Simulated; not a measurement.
The cost of calculations on C3H12BNO

C3H12BNO (SMILES CC[NH+](C)[BH2-]O) has 18 atoms, and is taken here as neutral and with spin multiplicity 1. A run at the r²SCAN-D4/def2-SVP level (144 basis functions) finished in 1.5 s, on 4 threads of an Arm Neoverse V2. Every run below took under ten seconds.

Neighbour distances include: C–N 1.46 Å, B–O 1.42 Å, C–C 1.53 Å, B–N 1.75 Å. Single points, computed with an electronic-structure code. Hardware for each run: 4 threads of an Arm Neoverse V2.

Method     Basis                     Energy (hartree)  Wall time  Notes
r²SCAN-D4  def2-SVP (144 functions)  −276.03454        1.5 s      no search from other starts
HF         STO-3G (42 functions)     −271.20483        0.14 s

No cost ratio is given, since the runs differ in settings.

The r²SCAN-D4/def2-SVP run was launched with:
    dft run input.yaml --threads 4 --pin off --max-ram 7830MiB --events-out events.jsonl --progress --plain --runs-dir runs

Times are wall-clock times, each measured once on a shared host, where other jobs can slow it. The times of the program are those of a development build of December 2026. Unless noted, its times include a search for a lower state from other starts. Results belong to these settings; their convergence is not shown here.
